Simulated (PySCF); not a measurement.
# C4H12P: results and run times by method

C4H12P (SMILES CC[PH+](C)C) has 17 atoms, and is taken here with a charge of +1 and with spin multiplicity 1. An NMR calculation at the PBE0/pcSseg-1 level (152 basis functions) took 32 s in PySCF, on 1 thread of an AMD EPYC 7571. Every run below took under five minutes.

Neighbour distances: C–P 1.80 to 1.81 Å, C–C 1.52 Å, P–H 1.41 Å, C–H 1.10 Å. NMR calculation, computed with PySCF 2.14.0 (with in-house routines). Settings: pcSseg-1 (152 functions); density fitting. PBE0 took 32 s on 1 thread of an AMD EPYC 7571. Result: mean C shielding 175.5 ppm, mean H shielding 29.12 ppm, HOMO–LUMO gap 10.41 eV.

The geometry is the same as above. Single point, run with PySCF 2.14.0 (with in-house routines). Settings: ma-def2-TZVP (253 functions); density fitting. M06-2X took 70 s on 1 thread of an AMD EPYC 7571. Result: energy −500.74056 hartree, HOMO–LUMO gap 11.68 eV.

Each time is the wall time of a single run on a shared host, where other jobs can slow it. The results hold for the settings shown, and need not be converged.
